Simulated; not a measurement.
# MgSe2 at 3 levels of theory: results, times and hardware

MgSe2 has 3 atoms, and is taken here as neutral and with spin multiplicity 3, which need not be its ground state. A run at the PBE0-D4/def2-TZVPD level (149 basis functions) needed 23 s, on 4 threads of an Arm Neoverse V1. Every run below took under a minute.

Neighbour distances: Mg–Se 2.38 Å. Single points, computed with an electronic-structure code. Settings: def2-TZVPD (149 functions); unrestricted; no search from other starts. Each one ran with 4 threads of an Arm Neoverse V1.
- PBE-D4 (started from an earlier run): 12 s; energy −5002.37204 hartree
- r²SCAN-D4 (started from an earlier run): 50 s; energy −5003.16889 hartree
- PBE0-D4: 23 s; energy −5002.54613 hartree

No ratio to PBE-D4 is drawn for r²SCAN-D4 or PBE0-D4, because of different settings or a start from an earlier run.

The PBE0-D4 run was launched with `dft run in.yaml --threads 4 --pin off --events-out ev --progress --plain --max-ram 3916MiB`.

Each time is the wall time of a single run on a host shared with other jobs, which makes it rough. The times of the program are those of a development build of December 2026. The results hold for the settings shown, and need not be converged.
